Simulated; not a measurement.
Cs2LiYI6 at 2 levels of theory: results, times and hardware

The system is a crystal of composition Cs2LiYI6. A run at the r²SCAN level (10 atoms, 4×4×4 k mesh) needed 46 s, on 2 threads of an Arm Neoverse V2. Every run below took under a minute.

Cell: 10 atoms, space group Fm-3m, edges of 8.471 Å, angles of 60°, 42.99 Å³ per atom. Single points with forces and stress, run with an electronic-structure code. Settings: a 4×4×4 k mesh; no spin polarisation.

Method  Basis        Gap (eV)  Pressure (GPa)  Largest force (eV/Å)  Wall time  Hardware                    Notes
PBE     PAW, 420 eV  3.00      0.4             0.018                 13 s       1 thread, Arm Neoverse V2
r²SCAN  PAW, 500 eV  3.43      0.1             0.001                 46 s       2 threads, Arm Neoverse V2  also Bader charges and fields on a grid

No ratio is drawn from the two times, since the runs differ in hardware and settings.

The r²SCAN run was launched with:
    dft run input.yaml --threads 2 --pin off --max-ram 4096MiB --backend cpu --events-out ev --progress --plain --runs-dir out

Each time is the wall time of a single run on a shared host, where other jobs can slow it. The times of the program are those of a development build of December 2026. Gaps are read on the k mesh, which can miss the band edges. The results hold for the settings shown, and need not be converged.
